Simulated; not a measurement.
# Ti2CO2 at 5 levels of theory: results, times and hardware

The system is a sheet of composition Ti2CO2. A run at the HSE06 level (5 atoms, 12×12×1 k mesh) needed 1.7 min, on 2 threads of an Intel Xeon 6975P-C (Granite Rapids). Every run below took under five minutes.

Cell: 5 atoms, edges of 3.010, 3.010 and 20.431 Å, angles of 90°, 90° and 120°. Single points, computed with an electronic-structure code. Settings: no spin polarisation. Each run used 2 threads of an Intel Xeon 6975P-C (Granite Rapids).
- PBE (plane waves to 420 eV with PAW (an earlier set); 18×18×1 mesh; also forces and fields on a grid): 9.6 s; gap 0.31 eV, largest force 0.101 eV/Å
- r²SCAN (plane waves to 500 eV with PAW (an earlier set); 18×18×1 mesh; also forces and fields on a grid): 16 s; gap 0.51 eV, largest force 0.285 eV/Å
- HSE06 (plane waves to 420 eV with PAW (an earlier set); 12×12×1 mesh; also fields on a grid): 1.7 min; gap 1.02 eV
- PBE0 (plane waves to 420 eV with PAW (an earlier set); 12×12×1 mesh): 1.7 min; gap 1.65 eV

No ratio to PBE is drawn for r²SCAN, HSE06 or PBE0, since the runs differ in settings.

Another structure of this composition, at the start: 5 atoms, edges of 3.020, 3.020 and 18.400 Å, angles of 90°, 90° and 120°. Relaxations of the atoms and part of the cell, run with an electronic-structure code. Further output: fields on a grid. Settings: an 18×18×1 k mesh; no spin polarisation.
- PBE (plane waves to 420 eV with PAW (an earlier set)): 57 s on 2 threads of an Intel Xeon Platinum 8488C (Sapphire Rapids); gap 0.33 eV
- r²SCAN+rVV10 (plane waves to 500 eV with PAW (an earlier set)): 1.7 min on 2 threads of an Intel Xeon 6975P-C (Granite Rapids); gap 0.52 eV

No cost ratio is given, since the runs differ in hardware and settings.

The HSE06 run was launched with `dft run input.yaml --threads 2 --pin off --max-ram 5120MiB --backend cpu --events-out ev --progress --plain --runs-dir out`.

Each time is the wall time of a single run on a shared host, where other jobs can slow it. The times of the program are those of a development build of December 2026. Gaps are read on the k mesh, which can miss the band edges. The results hold for the settings shown, and need not be converged.
